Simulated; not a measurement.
# How long does B2GP-PLYP take for Ge2H4O?

Ge2H4O has 7 atoms, and is taken here with a charge of +1 and with spin multiplicity 2. A run at the B2GP-PLYP/6-31G* level (86 basis functions) finished in 15 s, on 2 threads of an Arm Neoverse V1. Every run below took under a minute.

Neighbour distances: Ge–Ge 2.31 Å, Ge–O 1.83 Å, Ge–H 1.53 Å. Single point, run with an electronic-structure code. Settings: 6-31G* (86 functions); unrestricted; density fitting. B2GP-PLYP (19 frozen orbitals) took 15 s on 2 threads of an Arm Neoverse V1. Result: energy −4229.61039 hartree.

Another geometry was used too. Neighbour distances: Ge–Ge 2.80 Å, Ge–O 1.96 to 2.27 Å, Ge–H 1.31 to 1.70 Å. The geometry need not be a minimum. Single point with forces, computed with an electronic-structure code. Settings: 6-31G* (86 functions); unrestricted. B3LYP-D4 took 7.0 s on 2 threads of an Arm Neoverse V1. Result: energy −4230.75507 hartree.

The B2GP-PLYP run was launched with `dft run in.yaml --threads 2 --pin off --events-out ev --progress --plain --max-ram 4352MiB`.

Times are wall-clock times, each measured once on a shared host, where other jobs can slow it. The times of the program are those of a development build of December 2026. Unless noted, its times include a search for a lower state from other starts. Results belong to these settings; their convergence is not shown here.
